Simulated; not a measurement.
What r²SCAN and CCSD(T) cost for C5H6BCl2F

C5H6BCl2F (SMILES CC=C(F)C=CB(Cl)Cl) has 15 atoms, and is taken here as neutral and with spin multiplicity 1. A run at the CCSD(T)/def2-SVP level (164 basis functions) took 37 s, on 4 threads of an Intel Xeon Platinum 8488C (Sapphire Rapids). Every run below took under a minute.

Neighbour distances include: B–Cl 1.77 Å, C–F 1.37 Å, C–C 1.35 to 1.49 Å, B–C 1.56 Å. Single points, run with an electronic-structure code. Each one ran with 4 threads of an Intel Xeon Platinum 8488C (Sapphire Rapids).

Method   Basis                       Energy (hartree)  Correlation energy (hartree)  Wall time  Notes
MP2      def2-TZVPP (385 functions)  −1237.67871       −1.52536                      13 s       17 frozen orbitals
CCSD(T)  def2-SVP (164 functions)    −1236.79307       −1.31031                      37 s       17 frozen orbitals

No ratio is drawn from the two times, since the runs differ in settings.

Another geometry was used too. Neighbour distances include: B–Cl 1.72 Å, C–F 1.36 Å, C–C 1.33 to 1.49 Å, B–C 1.57 Å. Single point, run with an electronic-structure code. Settings: def2-SVP (164 functions); no search from other starts. r²SCAN-D4 took 1.6 s on 4 threads of an Intel Xeon Platinum 8488C (Sapphire Rapids). Result: energy −1238.53930 hartree.

The CCSD(T)/def2-SVP run was launched with:
    dft run input.yaml --threads 4 --pin off --max-ram 7830MiB --events-out events.jsonl --progress --plain --runs-dir runs

Each time is the wall time of a single run on a host shared with other jobs, which makes it rough. The times of the program are those of a development build of December 2026. Unless noted, its times include a search for a lower state from other starts. Results belong to these settings; their convergence is not shown here.
